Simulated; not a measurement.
# The cost of calculations on C2H3B

C2H3B has 6 atoms, and is taken here with a charge of +1 and with spin multiplicity 2. A run at the CCSD(T)/def2-TZVPP level (135 basis functions) needed 11 s, on 4 threads of an Arm Neoverse V2, building on an earlier run. Every run below took under a minute.

Neighbour distances: C–C 1.21 Å, B–C 1.50 Å, C–H 1.07 Å, B–H 1.19 Å. Single points, run with an electronic-structure code. Settings: unrestricted. Hardware for each run: 4 threads of an Arm Neoverse V2.

| Method | Basis | Energy (hartree) | Correlation energy (hartree) | Wall time | Notes |
| --- | --- | --- | --- | --- | --- |
| PBE-D4 | def2-TZVP (111 functions) | −102.28044 | – | 0.70 s | no search from other starts; started from an earlier run |
| r²SCAN-D4 | def2-TZVP (111 functions) | −102.36260 | – | 1.6 s | no search from other starts; started from an earlier run |
| PBE0-D4 | def2-TZVP (111 functions) | −102.28871 | – | 0.85 s |  |
| CCSD(T) | def2-TZVPP (135 functions) | −102.17309 | −0.38837 | 11 s | 3 frozen orbitals; no search from other starts; started from an earlier run |

No ratio to PBE-D4/def2-TZVP is drawn for r²SCAN-D4/def2-TZVP, PBE0-D4/def2-TZVP or CCSD(T)/def2-TZVPP, because of different settings or a start from an earlier run.

The CCSD(T)/def2-TZVPP run was launched with `dft run in.yaml --threads 4 --pin off --events-out ev --progress --plain --max-ram 3916MiB`.

Each time is the wall time of a single run on a shared host, where other jobs can slow it. The program was a development build of December 2026, and later builds may differ in speed. Unless noted, its times include a search for a lower state from other starts. Results belong to these settings; their convergence is not shown here.
